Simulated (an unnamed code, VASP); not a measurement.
# HfZn3 at 2 levels of theory: results, times and hardware

The system is a crystal of composition HfZn3. A relaxation of cell and atoms at the r²SCAN level (4 atoms, 12×12×12 k mesh) took 2.1 min in the unnamed code, on 1 thread of an Intel Xeon Platinum 8259CL (Cascade Lake).

Starting cell: 4 atoms, space group Pm-3m, edges of 4.004 Å, angles of 90°, 16.05 Å³ per atom. Relaxation of cell and atoms, run with the unnamed code. Settings: plane waves to 500 eV with PAW; a 12×12×12 k mesh; no spin polarisation. r²SCAN took 2.1 min on 1 thread of an Intel Xeon Platinum 8259CL (Cascade Lake). Result: relaxed volume 15.97 Å³/atom, no gap.

Another cell: 4 atoms, space group Pm-3m, edges of 3.918 Å, angles of 90°, 15.03 Å³ per atom. Single point with populations, run with VASP 6.6.1. Settings: plane waves to 500 eV with PAW (Hf_pv, Zn); a 9×9×9 k mesh; noncollinear spin; PBE+SOC. Result: pressure 11.6 GPa.

The r²SCAN run was launched with `dft run input.yaml --threads 1 --pin off --max-ram 2560MiB --backend cpu --events-out ev --progress --plain --runs-dir out`.

Each time is the wall time of a single run on a host shared with other jobs, which makes it rough. The unnamed code was a development build of December 2026, and later builds may differ in speed. Results belong to these settings; their convergence is not shown here.
